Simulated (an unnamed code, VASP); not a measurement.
Mg2Sn at 5 levels of theory: results, times and hardware

The system is a crystal of composition Mg2Sn. A run at the HSE06 level (3 atoms, 4×4×4 k mesh) needed 12 s in the unnamed code, on 4 threads of an Arm Neoverse N1.

Cell: 3 atoms, space group Fm-3m, edges of 4.780 Å, angles of 60°, 25.74 Å³ per atom. Single points with forces and stress, computed with the unnamed code. Settings: no spin polarisation.

Method  Basis        k mesh  Gap (eV)  Pressure (GPa)  Wall time  Hardware                                            Notes
PBE     PAW, 420 eV  4×4×4   none      1.2             0.65 s     4 threads, Arm Neoverse N1
r²SCAN  PAW, 500 eV  6×6×6   0.19      0.0             0.94 s     4 threads, AMD EPYC 9R45 (Zen 5)                    also bands on a path
HSE06   PAW, 420 eV  4×4×4   0.20      0.0             12 s       4 threads, Arm Neoverse N1
HSE06   PAW, 420 eV  4×4×4   0.20      0.1             21 s       1 × NVIDIA H100 + 2 threads, AMD EPYC 7R13 (Zen 3)  also bands on a path
PBE0    PAW, 420 eV  4×4×4   0.82      0.0             11 s       4 threads, AMD EPYC 9R45 (Zen 5)                    also bands on a path

No ratio to PBE is drawn for the higher levels, because of different hardware or settings or a very short run. HSE06 (CPU) gives a gap of 0.20 eV where PBE gives none.

Starting cell: 3 atoms, space group Fm-3m, edges of 4.765 Å, angles of 60°, 25.50 Å³ per atom. Relaxations of cell and atoms, computed with VASP 6.6.1. Settings: plane waves to 600 eV with PAW (Mg, Sn_d); no spin polarisation.

Method  k mesh    Relaxed volume (Å³/atom)  Gap (eV)  Hardware
LDA     12×12×12  24.52                     none      1 MPI rank, Intel Xeon 6975P-C (Granite Rapids)
r²SCAN  10×10×10  25.64                     –         1 MPI rank, Intel Xeon Platinum 8488C (Sapphire Rapids)

Starting cell: 3 atoms, space group Fm-3m, edges of 4.780 Å, angles of 60°, 25.74 Å³ per atom. Relaxations of cell and atoms, run with the unnamed code. Settings: plane waves to 420 eV with PAW; no spin polarisation.

Method  k mesh    Relaxed volume (Å³/atom)  Gap (eV)  Wall time  Hardware                          Notes
PBE     12×12×12  26.39                     none      25 s       1 thread, Arm Neoverse V2         also fields on a grid
HSE06   4×4×4     25.78                     0.20      11 s       4 threads, AMD EPYC 9R45 (Zen 5)

No ratio is drawn from the two times, since the runs differ in hardware and settings.

The HSE06 (single point, CPU) run was launched with:
    dft run input.yaml --threads 4 --pin off --max-ram 3686MiB --backend cpu --events-out ev --progress --plain --runs-dir out

Each time is the wall time of a single run on a shared host, where other jobs can slow it. Other jobs may have used the GPU too. The times of the unnamed code are those of a development build of December 2026. Gaps are read on the k mesh, which can miss the band edges. Results belong to these settings; their convergence is not shown here.
